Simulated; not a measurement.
# What PBEsol and HSE06 cost for AlSi48C48

The system is a supercell of composition AlSi48C48 with a charge of +3 per cell. A run at the HSE06 level (97 atoms, 1×1×1 shifted k mesh) took 15 s, on one NVIDIA GB200 GPU and 8 threads of an Arm Neoverse V2. Every run below took under a minute.

Cell: 97 atoms, edges of 9.234, 10.663 and 10.076 Å, angles of 90°, 10.23 Å³ per atom. Single point with forces, populations and analysis of states, computed with an electronic-structure code. Settings: plane waves to 420 eV with PAW; a 1×1×1 shifted k mesh; no spin polarisation; symmetry off. HSE06 took 15 s on one NVIDIA GB200 GPU and 8 threads of an Arm Neoverse V2. Result: largest force 0.153 eV/Å.

At one k point in this cell, the results of HSE06 may be off.

Starting cell: 97 atoms, edges of 9.234, 10.663 and 10.076 Å, angles of 90°, 10.23 Å³ per atom. Its atoms' positions may differ from those above. Relaxation of the atoms, run with an electronic-structure code. Further output: populations. Settings: plane waves to 420 eV with PAW; a 1×1×1 shifted k mesh; no spin polarisation; symmetry off. PBEsol took 5.3 s on one NVIDIA GB200 GPU and 8 threads of an Arm Neoverse V2. Result: gap 2.32 eV.

The HSE06 run was launched with `dft run in.yaml --threads 8 --pin off --max-ram 118750MiB --runs-dir r --events-out ev --progress --plain --backend cuda --devices 0, --max-vram 170GiB`.

Times are wall-clock times, each measured once on a shared host, where other jobs can slow it. Other jobs may have used the GPU too. The program was a development build of December 2026, and later builds may differ in speed. Gaps lie between the cell's highest filled and lowest empty level on the k mesh. Results belong to these settings; their convergence is not shown here.
